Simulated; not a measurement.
# C5H8 at 2 levels of theory: results, times and hardware

C5H8 (SMILES C=CCC=C) has 13 atoms, and is taken here as neutral and with spin multiplicity 3, which need not be its ground state. A run at the B3LYP/6-31G* level (91 basis functions) took 17 s, on 1 thread of an Arm Neoverse V2. Every run below took under a minute.

Neighbour distances: C–C 1.33 to 1.50 Å, C–H 1.08 to 1.10 Å. Single points, computed with an electronic-structure code. Settings: unrestricted. Each one ran with 1 thread of an Arm Neoverse V2.
- HF (3-21G, 61 functions): 3.6 s; energy −192.73879 hartree
- B3LYP (6-31G*, 91 functions): 17 s; energy −195.13165 hartree

No cost ratio is given, since the runs differ in settings.

The B3LYP/6-31G* run was launched with `dft run job.yaml --threads 1 --pin off --max-ram 3480MiB --events-out events.jsonl --progress --plain --runs-dir runs`.

Times are wall-clock times, each measured once on a host shared with other jobs, which makes it rough. The program was a development build of December 2026, and later builds may differ in speed. Unless noted, its times include a search for a lower state from other starts. The results hold for the settings shown, and need not be converged.
